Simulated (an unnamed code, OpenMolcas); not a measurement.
# Timings for ZnCl: PBE0 and CCSD

ZnCl has 2 atoms, and is taken here with a charge of +1 and with spin multiplicity 1. A run at the CCSD/ANO-R1 level (52 basis functions) needed 7.5 s in OpenMolcas, on 1 thread of an Arm Neoverse V2.

Neighbour distances at the start: Zn–Cl 2.24 Å. Geometry optimisation, run with the unnamed code. Settings: def2-TZVP (85 functions); PBE0. Result: energy −2238.90170 hartree.

Another geometry was used too. Neighbour distances: Zn–Cl 2.21 Å. Single point, run with OpenMolcas 26.06. Settings: ANO-R1 (52 functions); BSS. CCSD (10 frozen orbitals) took 7.5 s on 1 thread of an Arm Neoverse V2. Result: energy −2255.59986 hartree, correlation energy −0.70563 hartree.

The CCSD/ANO-R1 run was launched with `pymolcas test.inp > test.log`.

Each time is the wall time of a single run on a shared host, where other jobs can slow it. The results hold for the settings shown, and need not be converged.
